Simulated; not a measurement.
# The cost of calculations on CsPbBr3

The system is a crystal of composition CsPbBr3. A run at the r²SCAN level (10 atoms, 4×4×6 k mesh) took 87 s, on 1 thread of an Arm Neoverse V2. Every run below took under ten minutes.

Cell: 10 atoms, space group Cmmm, edges of 10.237, 10.237 and 4.571 Å, angles of 90°, 90° and 120.2°, 41.41 Å³ per atom. Single points with forces and stress, run with an electronic-structure code. Settings: a 4×4×6 k mesh; no spin polarisation. Each run used 1 thread of an Arm Neoverse V2.
- PBE (plane waves to 420 eV with PAW; also bands on a path, DOS, Bader charges, populations and fields on a grid): 6.1 min; gap 2.44 eV, pressure 0.0 GPa, largest force 0.004 eV/Å
- r²SCAN (plane waves to 500 eV with PAW): 87 s; gap 2.86 eV, pressure −0.7 GPa, largest force 0.066 eV/Å

No ratio is drawn from the two times, since the runs differ in settings.

The r²SCAN run was launched with `dft run input.yaml --threads 1 --pin off --max-ram 2560MiB --backend cpu --events-out ev --progress --plain --runs-dir out`.

Times are wall-clock times, each measured once on a host shared with other jobs, which makes it rough. The times of the program are those of a development build of December 2026. Gaps are read on the k mesh, which can miss the band edges. Results belong to these settings; their convergence is not shown here.
